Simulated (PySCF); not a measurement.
# How long does PBE0 take for CH4BF2NP2?

CH4BF2NP2 has 11 atoms, and is taken here as neutral and with spin multiplicity 1. An NMR calculation at the PBE0/pcSseg-1 level (153 basis functions) finished in 39 s in PySCF, on 1 thread of an Arm Neoverse N1. Every run below took under a minute.

Neighbour distances include: P–P 2.17 Å, P–F 1.59 to 1.63 Å, B–P 1.68 Å, C–N 1.19 Å. No bond of normal length joins CH2BF2NP2, H and H, which come within 1.76 Å. TDDFT calculation with polarisability, computed with PySCF 2.14.0 (with in-house routines). Settings: def2-SVPD (186 functions); density fitting. ωB97X-D (5 singlets and 2 triplets) took 58 s on 1 thread of an Arm Neoverse N1. Result: lowest singlet excitation 4.46 eV, HOMO–LUMO gap 8.93 eV.

The geometry is the same as above. NMR calculation with field gradients, run with PySCF 2.14.0 (with in-house routines). Settings: pcSseg-1 (153 functions); density fitting. PBE0 took 39 s on 1 thread of an Arm Neoverse N1. Result: mean C shielding 50.2 ppm, mean H shielding 24.81 ppm, HOMO–LUMO gap 5.23 eV.

Times are wall-clock times, each measured once on a shared host, where other jobs can slow it. Results belong to these settings; their convergence is not shown here.
